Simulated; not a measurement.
# How long does PBE0 take for CH5ClSn?

CH5ClSn has 8 atoms, and is taken here with a charge of −1 and with spin multiplicity 2. A run at the PBE0-D4/def2-TZVPD level (184 basis functions) took 6.0 s, on 4 threads of an Arm Neoverse V2, building on an earlier run. Every run below took under ten seconds.

Neighbour distances: Sn–Cl 2.35 Å, Sn–C 2.13 Å, Sn–H 1.71 Å, C–H 1.09 Å. Single points, run with an electronic-structure code. Settings: def2-TZVPD (184 functions); unrestricted; no search from other starts; core potential; started from an earlier run. Hardware for each run: 4 threads of an Arm Neoverse V2.

| Method | Energy (hartree) | Wall time |
| --- | --- | --- |
| PBE-D4 | −715.40465 | 4.6 s |
| r²SCAN-D4 | −715.67616 | 9.5 s |
| PBE0-D4 | −715.45833 | 6.0 s |

No ratio to PBE-D4 is drawn for r²SCAN-D4 or PBE0-D4, because of a start from an earlier run. The highest filled level lies above zero in at least one run, where the extra charge is then held only by the finite basis.

The PBE0-D4 run was launched with `dft run in.yaml --threads 4 --pin off --events-out ev --progress --plain --max-ram 3916MiB`.

Times are wall-clock times, each measured once on a host shared with other jobs, which makes it rough. The program was a development build of December 2026, and later builds may differ in speed. Results belong to these settings; their convergence is not shown here.
